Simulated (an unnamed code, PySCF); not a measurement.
# C6H9N at 4 levels of theory: results, times and hardware

C6H9N (SMILES Cc1ccn(C)c1) has 16 atoms, and is taken here as neutral and with spin multiplicity 1. A run at the CCSD(T)/def2-SVP level (143 basis functions) finished in 15 s in the unnamed code, on 2 threads of an Intel Xeon 6975P-C (Granite Rapids).

Neighbour distances: C–N 1.37 to 1.44 Å, C–C 1.38 to 1.49 Å, C–H 1.09 to 1.10 Å. Single points, computed with the unnamed code. Each run used 2 threads of an Intel Xeon 6975P-C (Granite Rapids).

| Method | Basis | Energy (hartree) | Correlation energy (hartree) | Wall time | Notes |
| --- | --- | --- | --- | --- | --- |
| MP2 | def2-TZVPP (343 functions) | −288.17922 | −1.19652 | 9.0 s | 7 frozen orbitals |
| CCSD(T) | def2-SVP (143 functions) | −287.74818 | −1.07650 | 15 s | 7 frozen orbitals |

No ratio is drawn from the two times, since the runs differ in settings.

Another geometry was used too. Neighbour distances: C–N 1.36 to 1.43 Å, C–C 1.37 to 1.49 Å, C–H 1.07 to 1.10 Å. NMR calculation, computed with PySCF 2.14.0 (with in-house routines). Settings: pcSseg-1 (164 functions); density fitting; mPW1PW91. Result: mean C shielding 96.2 ppm, mean H shielding 27.70 ppm, HOMO–LUMO gap 7.02 eV.

Another geometry was used too. Neighbour distances: C–N 1.36 to 1.43 Å, C–C 1.37 to 1.49 Å, C–H 1.07 to 1.09 Å. Single point, computed with the unnamed code. Settings: def2-SVP (143 functions); no search from other starts. r²SCAN-D4 took 1.6 s on 2 threads of an Intel Xeon 6975P-C (Granite Rapids). Result: energy −288.41357 hartree, HOMO–LUMO gap 5.48 eV.

The CCSD(T)/def2-SVP run was launched with `dft run input.yaml --threads 2 --pin off --max-ram 5220MiB --events-out events.jsonl --progress --plain --runs-dir runs`.

Times are wall-clock times, each measured once on a shared host, where other jobs can slow it. The unnamed code was a development build of December 2026, and later builds may differ in speed. Unless noted, its times include a search for a lower state from other starts. The results hold for the settings shown, and need not be converged.
